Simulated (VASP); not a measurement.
# How long does r²SCAN take for Ba2MgOsO6?

The system is a crystal of composition Ba2MgOsO6. A run at the r²SCAN level (10 atoms, 4×4×4 k mesh) finished in 4.6 min in VASP, with 1 MPI rank on an Intel Xeon 6975P-C (Granite Rapids).

Cell: 10 atoms, space group Fm-3m, edges of 5.709 Å, angles of 60°, 13.16 Å³ per atom. Single point with forces, stress and populations, computed with VASP 6.6.1. Settings: plane waves to 600 eV with PAW (Ba_sv, Mg, O, Os); a 4×4×4 k mesh; noncollinear spin. PBEsol+U+SOC (U = 2.27 eV on Os) took 5.4 min with 1 MPI rank on an Intel Xeon Platinum 8488C (Sapphire Rapids). Result: pressure −0.9 GPa, largest force 0.041 eV/Å.

Another cell: 10 atoms, space group Fm-3m, edges of 5.660 Å, angles of 60°, 12.82 Å³ per atom. Single point with forces, stress, populations and fields on a grid, computed with VASP 6.6.1. Settings: plane waves to 660 eV with PAW (Ba_sv, Mg, O, Os); a 4×4×4 k mesh; spin-polarised. r²SCAN took 4.6 min with 1 MPI rank on an Intel Xeon 6975P-C (Granite Rapids). Result: no gap, pressure 8.5 GPa, largest force 1.178 eV/Å, net moment 2.00 μB.

The forces show that the atoms are well away from equilibrium. The time of r²SCAN includes a first step with PBE, which took 84 s.

Each step of the r²SCAN run was launched with `mpirun -np 1 vasp_std > vasp.out`.

Times are wall-clock times, each measured once on a host shared with other jobs, which makes it rough. The results hold for the settings shown, and need not be converged.
